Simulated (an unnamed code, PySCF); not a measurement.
# The cost of calculations on C2H6O2SSi

C2H6O2SSi (SMILES S[SiH]1OCCO1) has 12 atoms, and is taken here as neutral and with spin multiplicity 1. A run at the MP2/def2-TZVPP level (292 basis functions) took 12 s in the unnamed code, on 2 threads of an Intel Xeon at 2.7 GHz.

Neighbour distances include: Si–S 2.14 Å, Si–O 1.69 Å, C–O 1.43 Å, C–C 1.54 Å. Single points, computed with the unnamed code. Each one ran with 2 threads of an Intel Xeon at 2.7 GHz.
- MP2 (def2-TZVPP, 292 functions; 14 frozen orbitals): 12 s; energy −916.74008 hartree, correlation energy −1.09653 hartree
- CCSD(T) (def2-SVP, 122 functions; 14 frozen orbitals): 20 s; energy −916.06055 hartree, correlation energy −0.94174 hartree

No ratio is drawn from the two times, since the runs differ in settings.

Another geometry was used too. Neighbour distances include: Si–S 2.12 Å, Si–O 1.67 to 1.68 Å, C–O 1.41 to 1.42 Å, C–C 1.53 Å. NMR calculation, computed with PySCF 2.14.0 (with in-house routines). Settings: pcSseg-2 (314 functions); density fitting; B97-2. Result: mean C shielding 115.1 ppm, mean H shielding 27.72 ppm, HOMO–LUMO gap 7.56 eV.

Another geometry was used too. Neighbour distances include: Si–S 2.12 Å, Si–O 1.63 Å, C–O 1.40 Å, C–C 1.55 Å. Single point, computed with the unnamed code. Settings: def2-SVP (122 functions); no search from other starts. r²SCAN-D4 took 1.9 s on 2 threads of an Intel Xeon at 2.7 GHz. Result: energy −917.47884 hartree.

The MP2/def2-TZVPP run was launched with `dft run input.yaml --threads 2 --pin off --max-ram 4350MiB --events-out events.jsonl --progress --plain --runs-dir runs`.

Each time is the wall time of a single run on a host shared with other jobs, which makes it rough. The unnamed code was a development build of December 2026, and later builds may differ in speed. Unless noted, its times include a search for a lower state from other starts. The results hold for the settings shown, and need not be converged.
